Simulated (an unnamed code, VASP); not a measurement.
# Ba2WFeO6 at 3 levels of theory: results, times and hardware

The system is a periodic cell of composition Ba2WFeO6. A run at the PBE0 level (10 atoms, 3×3×3 k mesh) took 75 s in the unnamed code, on 2 threads of an Arm Neoverse V2.

Cell: 10 atoms, edges of 5.751 Å, angles of 119.9°, 119.9° and 90.1°, 13.46 Å³ per atom. Single points with forces and stress, computed with the unnamed code. Settings: plane waves to 420 eV with PAW; no spin polarisation.

| Method | k mesh | Gap (eV) | Pressure (GPa) | Largest force (eV/Å) | Wall time | Hardware | Notes |
| --- | --- | --- | --- | --- | --- | --- | --- |
| PBE | 5×5×5 | 0.40 | −3.2 | 1.416 | 8.8 s | 1 thread, Intel Xeon Platinum 8488C (Sapphire Rapids) |  |
| PBE0 | 3×3×3 | 4.35 | −7.6 | 0.376 | 75 s | 2 threads, Arm Neoverse V2 | also DOS, Bader charges, populations and fields on a grid |

No cost ratio is given, since the runs differ in hardware and settings.

Another cell: 10 atoms, space group Fm-3m, edges of 5.663 Å, angles of 60°, 12.84 Å³ per atom. Single point with forces, stress and fields on a grid, run with VASP 6.6.1. Settings: plane waves to 660 eV with PAW (Ba_sv, Fe, O, W_sv); a 6×6×6 k mesh; no spin polarisation. r²SCAN result: gap 1.45 eV, pressure −0.5 GPa, largest force 0.061 eV/Å.

The PBE0 run was launched with `dft run input.yaml --threads 2 --pin off --max-ram 5120MiB --backend cpu --events-out ev --progress --plain --runs-dir out`.

Times are wall-clock times, each measured once on a host shared with other jobs, which makes it rough. The unnamed code was a development build of December 2026, and later builds may differ in speed. Gaps are read on the k mesh, which can miss the band edges. The results hold for the settings shown, and need not be converged.
